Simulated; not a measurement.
# How long does HSE06 take for NaW32S64?

The system is a supercell of composition NaW32S64 with a charge of −1 per cell. A run at the HSE06 level (97 atoms, 1×1×1 shifted k mesh) needed 3.3 min, on one NVIDIA H100 GPU and 5 threads of an AMD EPYC 7R13 (Zen 3), building on an earlier run.

Cell: 97 atoms, edges of 12.508, 12.508 and 12.165 Å, angles of 90°, 90° and 120°, 16.99 Å³ per atom. Single points with forces, run with an electronic-structure code. Settings: spin-polarised; total moment held. Hardware for each run: one NVIDIA H100 GPU and 5 threads of an AMD EPYC 7R13 (Zen 3).

| Method | Basis | k mesh | Gap (eV) | Largest force (eV/Å) | Net moment (μB) | Wall time | Notes |
| --- | --- | --- | --- | --- | --- | --- | --- |
| PBE | PAW (an earlier set), 420 eV | 2×2×2 shifted | none | 0.081 | 2.00 | 51 s | started from an earlier run; also populations, field gradients and analysis of states |
| r²SCAN | PAW (an earlier set), 500 eV | 1×1×1 shifted | none | 0.325 | 2.00 | 31 s |  |
| HSE06 | PAW (an earlier set), 420 eV | 1×1×1 shifted | – | 0.529 | – | 3.3 min | started from an earlier run; also populations, field gradients and analysis of states |

No ratio to PBE is drawn for r²SCAN or HSE06, since the runs differ in settings. At one k point in this cell, the results of HSE06 may be off. A busy host probably lengthened the run of r²SCAN.

Times are wall-clock times, each measured once on a host shared with other jobs, which makes it rough. Other jobs may have used the GPU too. The program was a development build of December 2026, and later builds may differ in speed. With spin, its times can include a search for a lower state. The 1×1×1 mesh is coarse, and a denser one would cost more. Results belong to these settings; their convergence is not shown here.
